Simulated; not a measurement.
# CH3BSSi: results and run times by method

CH3BSSi has 7 atoms, and is taken here as neutral and with spin multiplicity 1. A run at the CCSD(T)/def2-TZVPP level (188 basis functions) finished in 15 s, on 2 threads of an Intel Xeon 6975P-C (Granite Rapids).

Neighbour distances include: B–S 1.80 Å, Si–C 1.75 Å, B–Si 2.14 Å, B–C 1.46 Å. Single points, computed with an electronic-structure code. Settings: def2-TZVPP (188 functions). Each one ran with 2 threads of an Intel Xeon 6975P-C (Granite Rapids).

| Method | Energy (hartree) | Correlation energy (hartree) | HOMO–LUMO gap (eV) | Wall time | Notes |
| --- | --- | --- | --- | --- | --- |
| PBE-D4 | −752.06084 | – | – | 1.2 s |  |
| r²SCAN-D4 | −752.37073 | – | – | 2.1 s |  |
| B3LYP-D4 | −752.51807 | – | – | 1.9 s |  |
| PBE0-D4 | −752.12636 | – | 5.55 | 1.8 s |  |
| ωB97M-V | −752.39688 | – | – | 4.6 s |  |
| CCSD(T) | −751.38598 | −0.61171 | – | 15 s | 12 frozen orbitals |

At the same numerical settings on the same kind of machine, r²SCAN-D4 took about 1.7 times as long as PBE-D4, ωB97M-V about 3.6 times and CCSD(T) about 12 times.

The CCSD(T) run was launched with `dft run in.yaml --threads 2 --pin off --events-out ev --progress --plain --max-ram 4352MiB`.

Each time is the wall time of a single run on a shared host, where other jobs can slow it. The times of the program are those of a development build of December 2026. Unless noted, its times include a search for a lower state from other starts. The results hold for the settings shown, and need not be converged.
